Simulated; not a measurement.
# Timings for C4Ag13O4: PBE, RPA@PBE and more

C4Ag13O4 has 21 atoms, and is taken here with a charge of −1 and with spin multiplicity 1. A run at the RPA@PBE/def2-SVP level (515 basis functions) took 9.0 s, on one NVIDIA H100 GPU and 2 threads of an AMD EPYC 7R13 (Zen 3).

Neighbour distances: Ag–Ag 2.76 to 3.18 Å, Ag–C 2.02 Å, C–O 1.16 Å. Single points, run with an electronic-structure code. Settings: def2-SVP (515 functions); core potential. Each one ran with one NVIDIA H100 GPU and 2 threads of an AMD EPYC 7R13 (Zen 3).

| Method | Energy (hartree) | Correlation energy (hartree) | HOMO–LUMO gap (eV) | Wall time | Notes |
| --- | --- | --- | --- | --- | --- |
| LDA | −2357.37482 | – | 0.44 | 5.5 s | no search from other starts; density fitting; started from an earlier run |
| PBE-D4 | −2363.75164 | – | 0.43 | 11 s | density fitting; started from an earlier run |
| r²SCAN-D4 | −2364.45326 | – | 0.50 | 8.5 s | no search from other starts; density fitting; started from an earlier run |
| HF | −2349.77061 | – | 3.67 | 6.0 s | no search from other starts; density fitting; started from an earlier run |
| B3LYP-D4 | −2364.68931 | – | 1.11 | 9.5 s | no search from other starts; density fitting; started from an earlier run |
| PBE0-D4 | −2363.41099 | – | 1.31 | 8.5 s | no search from other starts; density fitting; started from an earlier run; also forces |
| MP2 | −2356.16291 | −6.39175 | – | 12 s | 8 frozen orbitals; no search from other starts; started from an earlier run |
| RPA@PBE | −2357.82460 | −8.47025 | – | 9.0 s | no frozen orbitals; no search from other starts; density fitting |

No ratio to PBE-D4 is drawn for the higher levels, since the runs differ in settings.

The RPA@PBE run was launched with `dft run in.yaml --threads 2 --pin off --events-out ev --progress --plain --max-ram 32768MiB --backend cuda --devices 0, --max-vram 18GiB`.

Times are wall-clock times, each measured once on a host shared with other jobs, which makes it rough. Other jobs may have used the GPU too. The times of the program are those of a development build of December 2026. Unless noted, its times include a search for a lower state from other starts. Results belong to these settings; their convergence is not shown here.
